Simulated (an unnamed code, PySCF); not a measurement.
# SnH4Se at 13 levels of theory: results, times and hardware

SnH4Se has 6 atoms, and is taken here as neutral and with spin multiplicity 1. A run at the CCSD(T)/def2-TZVPP level (154 basis functions) took 10 s in the unnamed code, on 8 threads of a virtual AMD Turin.

Neighbour distances: Sn–Se 2.53 Å, Sn–H 1.70 to 1.71 Å, Se–H 1.47 Å. Single points, computed with the unnamed code. Settings: core potential. Each one ran with 8 threads of a virtual AMD Turin.

| Method | Basis | Energy (hartree) | Correlation energy (hartree) | HOMO–LUMO gap (eV) | Wall time | Notes |
| --- | --- | --- | --- | --- | --- | --- |
| LDA | def2-TZVPP (154 functions) | −2614.46052 | – | – | 0.70 s |  |
| PBE-D4 | def2-TZVPP (154 functions) | −2617.89097 | – | – | 0.85 s |  |
| B97M-V | def2-TZVPP (154 functions) | −2617.82947 | – | – | 1.8 s |  |
| r²SCAN-D4 | def2-TZVPP (154 functions) | −2618.32988 | – | – | 1.6 s |  |
| B3LYP-D4 | def2-TZVPP (154 functions) | −2618.38384 | – | – | 1.2 s |  |
| PBE0-D4 | def2-TZVPP (154 functions) | −2617.98340 | – | 6.14 | 1.2 s |  |
| ωB97M-V | def2-TZVPP (154 functions) | −2618.06263 | – | – | 2.4 s |  |
| PBE-QIDH | def2-TZVPP (154 functions) | −2617.46736 | – | – | 2.2 s | 13 frozen orbitals |
| MP2 | def2-QZVPP (291 functions) | −2616.71128 | −1.12968 | – | 4.0 s | 13 frozen orbitals |
| RPA@PBE | def2-TZVPP (154 functions) | −2616.43087 | −0.93983 | – | 1.7 s | 13 frozen orbitals |
| CCSD(T) | def2-TZVPP (154 functions) | −2616.18251 | −0.65052 | – | 10 s | 13 frozen orbitals |

With matching settings and hardware, PBE-QIDH/def2-TZVPP took about 1.2 times as long as B97M-V/def2-TZVPP, RPA@PBE/def2-TZVPP about as long and CCSD(T)/def2-TZVPP about 5.5 times. No ratio to B97M-V/def2-TZVPP is drawn for MP2/def2-QZVPP, since the runs differ in settings.

Neighbour distances: Sn–Se 2.53 Å, Sn–H 1.70 to 1.71 Å, Se–H 1.47 Å. The geometry need not be a minimum. Single points, run with PySCF 2.14.0. Settings: core potential. Hardware for each run: 1 thread of an Intel Xeon at 2.5 GHz (Skylake/Cascade Lake).

| Method | Basis | Energy (hartree) | Correlation energy (hartree) | HOMO–LUMO gap (eV) | Dipole (D) | Notes |
| --- | --- | --- | --- | --- | --- | --- |
| B3LYP | def2-TZVP (122 functions) | −2618.37612 | – | 5.63 | 1.25 | also forces |
| MP2 | def2-TZVP (122 functions) | −2616.12836 | −0.59736 | – | – | 13 frozen orbitals; also forces |
| CCSD(T) | def2-mTZVPP (92 functions) | −2615.94037 | −0.42088 | – | – | 13 frozen orbitals |

No ratio to B3LYP/def2-TZVP is drawn for MP2/def2-TZVP or CCSD(T)/def2-mTZVPP, because of different settings or possibly different loads on the hosts.

The geometry is the same as just above. Single point, computed with the unnamed code. Settings: ANO-RCC-VDZ (61 functions); no search from other starts. MRCISD+Q(2,2) (frozen core) took 11 s on 1 thread of an Arm Neoverse V1. Result: energy −8604.21685 hartree.

The CCSD(T)/def2-TZVPP run was launched with `dft run in.yaml --threads 8 --pin off --events-out ev --progress --plain --max-ram 19148MiB`.

Each time is the wall time of a single run on a shared host, where other jobs can slow it. The unnamed code was a development build of December 2026, and later builds may differ in speed. Unless noted, its times include a search for a lower state from other starts. Results belong to these settings; their convergence is not shown here.
